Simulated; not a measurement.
# Timings for CH3BLi2: HF and r²SCAN

CH3BLi2 has 7 atoms, and is taken here as neutral and with spin multiplicity 1. A run at the r²SCAN-D4/def2-SVP level (61 basis functions) needed 1.1 s, on 2 threads of an Arm Neoverse V2.

Neighbour distances include: B–C 1.47 Å, Li–C 1.94 Å, Li–B 2.59 Å, Li–Li 2.59 Å. Single points, run with an electronic-structure code. Each run used 2 threads of an Arm Neoverse V2.

| Method | Basis | Energy (hartree) | Wall time | Notes |
| --- | --- | --- | --- | --- |
| r²SCAN-D4 | def2-SVP (61 functions) | −79.63569 | 1.1 s | no search from other starts |
| HF | STO-3G (23 functions) | −78.12194 | 0.08 s |  |

No ratio is drawn from the two times, since the runs differ in settings.

The r²SCAN-D4/def2-SVP run was launched with `dft run input.yaml --threads 2 --pin off --max-ram 4350MiB --events-out events.jsonl --progress --plain --runs-dir runs`.

Times are wall-clock times, each measured once on a shared host, where other jobs can slow it. The program was a development build of December 2026, and later builds may differ in speed. Unless noted, its times include a search for a lower state from other starts. The results hold for the settings shown, and need not be converged.
